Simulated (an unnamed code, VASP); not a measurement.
# What PBE and HSE06 cost for MoGe2N4

The system is a slab of composition MoGe2N4. A run at the HSE06 level (7 atoms, 6×6×1 k mesh) needed 1.8 min in the unnamed code, on 4 threads of an Arm Neoverse V2.

Cell: 7 atoms, edges of 2.999, 2.999 and 38.909 Å, angles of 90°, 90° and 120°. Single points with forces, stress and bands on a path, computed with the unnamed code. Settings: no spin polarisation.

| Method | Basis | k mesh | Gap (eV) | Largest force (eV/Å) | Wall time | Hardware | Notes |
| --- | --- | --- | --- | --- | --- | --- | --- |
| PBE | PAW, 420 eV | 12×12×1 | 1.08 | 0.433 | 10 s | 4 threads, Arm Neoverse V2 |  |
| r²SCAN | PAW, 500 eV | 12×12×1 | 1.11 | 0.000 | 15 s | 4 threads, Arm Neoverse V2 |  |
| HSE06 | PAW, 420 eV | 6×6×1 | 1.44 | 0.309 | 1.8 min | 4 threads, Arm Neoverse V2 | also fields on a grid |
| HSE06 | PAW, 420 eV | 6×6×1 | 1.44 | 0.309 | 39 s | 1 × NVIDIA H100 + 2 threads, AMD EPYC 7R13 (Zen 3) |  |
| PBE0 | PAW, 420 eV | 6×6×1 | 2.10 | 0.285 | 1.9 min | 4 threads, Arm Neoverse V2 |  |

No ratio to PBE is drawn for the higher levels, since the runs differ in hardware or settings.

The cell is the same as above. Single points with forces and stress, computed with VASP 6.6.1. Settings: no spin polarisation.

| Method | Basis | k mesh | Gap (eV) | Largest force (eV/Å) | Hardware | Notes |
| --- | --- | --- | --- | --- | --- | --- |
| PBE | PAW (Ge_d, Mo_sv, N), 520 eV | 12×12×1 | 1.08 | 0.391 | 1 MPI rank, Intel Xeon |  |
| r²SCAN | PAW (Ge_d, Mo_sv, N), 580 eV | 12×12×1 | 1.11 | 0.049 | 1 MPI rank, Intel Xeon | also fields on a grid |
| PBE0 | PAW (Ge_d, Mo_sv, N), 520 eV | 6×6×1 | 2.13 | 0.215 | 4 MPI ranks, Intel Xeon Platinum 8375C (Ice Lake) | also fields on a grid |

Another structure of this composition, at the start: 7 atoms, edges of 3.021, 3.021 and 38.909 Å, angles of 90°, 90° and 120°. Relaxation of the atoms and part of the cell, run with the unnamed code. Settings: plane waves to 500 eV with PAW; a 12×12×1 k mesh; no spin polarisation. r²SCAN took 55 s on 4 threads of an Arm Neoverse V2. Result: gap 1.11 eV.

The HSE06 (CPU) run was launched with `dft run input.yaml --threads 4 --pin off --max-ram 5529MiB --backend cpu --events-out ev --progress --plain --runs-dir out`.

Each time is the wall time of a single run on a host shared with other jobs, which makes it rough. Other jobs may have used the GPU too. The unnamed code was a development build of December 2026, and later builds may differ in speed. Gaps lie between the cell's highest filled and lowest empty level on the k mesh. The results hold for the settings shown, and need not be converged.
